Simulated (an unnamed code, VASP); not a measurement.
# How long does HSE06 take for Mg48O47?

The system is a supercell of composition Mg48O47 with a charge of +2 per cell. A run at the HSE06 level (95 atoms, 1×1×1 shifted k mesh) finished in 23 s in the unnamed code, on one NVIDIA GB200 GPU and 8 threads of an Arm Neoverse V2.

Cell: 95 atoms, edges of 9.906, 11.438 and 10.050 Å, angles of 90°, 11.99 Å³ per atom. Single point with forces, populations and analysis of states, computed with the unnamed code. Settings: plane waves to 420 eV with PAW; a 1×1×1 shifted k mesh; no spin polarisation; symmetry off. HSE06 took 23 s on one NVIDIA GB200 GPU and 8 threads of an Arm Neoverse V2. Result: gap 4.17 eV, largest force 0.170 eV/Å.

The cell is the same as above. Single point with forces and stress, computed with VASP 6.6.1. Settings: plane waves to 520 eV with PAW (Mg, O); a 1×1×1 shifted k mesh; no spin polarisation; symmetry off; PBEsol, with 1 MPI rank on an Intel Xeon Platinum 8375C (Ice Lake). Result: largest force 0.015 eV/Å.

The HSE06 run was launched with `dft run in.yaml --threads 8 --pin off --max-ram 118750MiB --runs-dir r --events-out ev --progress --plain --backend cuda --devices 0, --max-vram 170GiB`.

Each time is the wall time of a single run on a shared host, where other jobs can slow it. Other jobs may have used the GPU too. The unnamed code was a development build of December 2026, and later builds may differ in speed. Gaps lie between the cell's highest filled and lowest empty level on the k mesh. The results hold for the settings shown, and need not be converged.
